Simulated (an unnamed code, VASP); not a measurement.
# CuB9N9: results and run times by method

The system is a slab of composition CuB9N9. A relaxation of the atoms at the r²SCAN level (19 atoms, 2×2×1 k mesh) needed 4.9 min in the unnamed code, on 4 threads of an Arm Neoverse V2.

Starting cell: 19 atoms, edges of 7.530, 7.530 and 12.000 Å, angles of 90°, 90° and 120°. Relaxation of the atoms, run with the unnamed code. Settings: plane waves to 500 eV with PAW; a 2×2×1 k mesh; spin-polarised. r²SCAN took 4.9 min on 4 threads of an Arm Neoverse V2. Result: gap 1.43 eV, net moment 1.00 μB.

Cell: 19 atoms, edges of 7.530, 7.530 and 12.000 Å, angles of 90°, 90° and 120°. Its atoms' positions may differ from those above. Single point with forces, stress, populations and fields on a grid, run with VASP 6.6.1. Settings: plane waves to 520 eV with PAW (B, Cu, N); a 2×2×1 k mesh; spin-polarised; LDA. Result: gap 0.61 eV, largest force 0.065 eV/Å, net moment 1.00 μB.

The r²SCAN run was launched with `dft run input.yaml --threads 4 --pin off --max-ram 10240MiB --backend cpu --events-out ev --progress --plain --runs-dir out`.

Each time is the wall time of a single run on a host shared with other jobs, which makes it rough. The times of the unnamed code are those of a development build of December 2026. Gaps lie between the cell's highest filled and lowest empty level on the k mesh. The results hold for the settings shown, and need not be converged.
